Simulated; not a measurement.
Timings for CHBSSe: PBE, CCSD(T) and more

CHBSSe has 5 atoms, and is taken here as neutral and with spin multiplicity 1. A run at the CCSD(T)/def2-TZVPP level (166 basis functions) finished in 68 s, on 2 threads of an Arm Neoverse V1.

Neighbour distances: Se–S 2.08 Å, C–S 1.58 Å, B–C 1.35 Å, B–H 1.17 Å. Single points, computed with an electronic-structure code. Settings: def2-TZVPP (166 functions). Each one ran with 2 threads of an Arm Neoverse V1.

Method     Energy (hartree)  Correlation energy (hartree)  HOMO–LUMO gap (eV)  Wall time  Notes
PBE-D4     −2862.64040       –                             –                   3.0 s
r²SCAN-D4  −2863.17030       –                             –                   6.0 s
B3LYP-D4   −2863.31026       –                             –                   3.5 s
PBE0-D4    −2862.73739       –                             2.78                3.5 s
ωB97M-V    −2863.05181       –                             –                   12 s
CCSD(T)    −2861.17288       −0.75290                      –                   68 s       16 frozen orbitals

With matching settings and hardware, r²SCAN-D4 took about 2.0 times as long as PBE-D4, ωB97M-V about 3.8 times and CCSD(T) about 22 times.

The CCSD(T) run was launched with:
    dft run in.yaml --threads 2 --pin off --events-out ev --progress --plain --max-ram 4352MiB

Each time is the wall time of a single run on a shared host, where other jobs can slow it. The program was a development build of December 2026, and later builds may differ in speed. Unless noted, its times include a search for a lower state from other starts. Results belong to these settings; their convergence is not shown here.
